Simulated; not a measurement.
# TiI2Cl2 at 2 levels of theory: results, times and hardware

TiI2Cl2 has 5 atoms, and is taken here with a charge of +1 and with spin multiplicity 2. A run at the PBE0/def2-TZVPD level (258 basis functions) finished in 2.4 min, on 2 threads of an Arm Neoverse V1.

Neighbour distances: Ti–I 2.53 Å, Ti–Cl 2.15 Å. Single point, run with an electronic-structure code. Settings: def2-TZVPD (258 functions); unrestricted; core potential. PBE0 took 2.4 min on 2 threads of an Arm Neoverse V1. Result: energy −2364.73648 hartree.

Another geometry was used too. Neighbour distances: Ti–I 2.66 Å, Ti–Cl 2.27 Å. The geometry need not be a minimum. Single point, run with an electronic-structure code. Settings: def2-mTZVPP (159 functions); unrestricted; core potential. revPBE0-D4 took 25 s on 4 threads of an Intel Xeon Platinum 8259CL (Cascade Lake). Result: energy −2364.87504 hartree.

The PBE0/def2-TZVPD run was launched with `dft run input.yaml --threads 2 --pin off --max-ram 5220MiB --events-out events.jsonl --progress --plain --runs-dir runs`.

Times are wall-clock times, each measured once on a shared host, where other jobs can slow it. The times of the program are those of a development build of December 2026. Unless noted, its times include a search for a lower state from other starts. Results belong to these settings; their convergence is not shown here.
